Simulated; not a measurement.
# VB6 at 8 levels of theory: results, times and hardware

VB6 has 7 atoms, and is taken here with a charge of +1 and with spin multiplicity 1. A run at the MP2/def2-TZVP level (231 basis functions) needed 22 s, on 4 threads of an Arm Neoverse V1, building on an earlier run.

Neighbour distances: V–B 1.93 to 2.95 Å, B–B 1.57 to 2.06 Å. Single points, run with an electronic-structure code. Settings: no search from other starts. Each one ran with 4 threads of an Arm Neoverse V1.

| Method | Basis | Energy (hartree) | Correlation energy (hartree) | HOMO–LUMO gap (eV) | Wall time | Notes |
| --- | --- | --- | --- | --- | --- | --- |
| BLYP-D4 | def2-TZVP (231 functions) | −1092.58969 | – | 0.64 | 3.9 s | started from an earlier run |
| PBE-D4 | def2-TZVP (231 functions) | −1092.17359 | – | 0.68 | 3.9 s | started from an earlier run; also forces |
| r²SCAN-D4 | def2-TZVP (231 functions) | −1092.47423 | – | 0.90 | 7.5 s | started from an earlier run |
| HF | STO-3G (48 functions) | −1078.65248 | – | 7.93 | 0.35 s |  |
| PBE0-D4 | def2-TZVP (231 functions) | −1092.15386 | – | 2.54 | 8.0 s | started from an earlier run |
| ωB97M-V | def2-TZVP (231 functions) | −1092.41803 | – | 6.47 | 53 s | started from an earlier run |
| B2PLYP | def2-TZVP (231 functions) | −1092.26795 | – | – | 12 s | 11 frozen orbitals; started from an earlier run |
| MP2 | def2-TZVP (231 functions) | −1091.33862 | −1.03890 | – | 22 s | 11 frozen orbitals; started from an earlier run |

No ratio to PBE-D4/def2-TZVP is drawn for the higher levels, since the runs differ in settings.

The MP2/def2-TZVP run was launched with `dft run in.yaml --threads 4 --pin off --events-out ev --progress --plain --max-ram 4787MiB`.

Each time is the wall time of a single run on a host shared with other jobs, which makes it rough. The program was a development build of December 2026, and later builds may differ in speed. The results hold for the settings shown, and need not be converged.
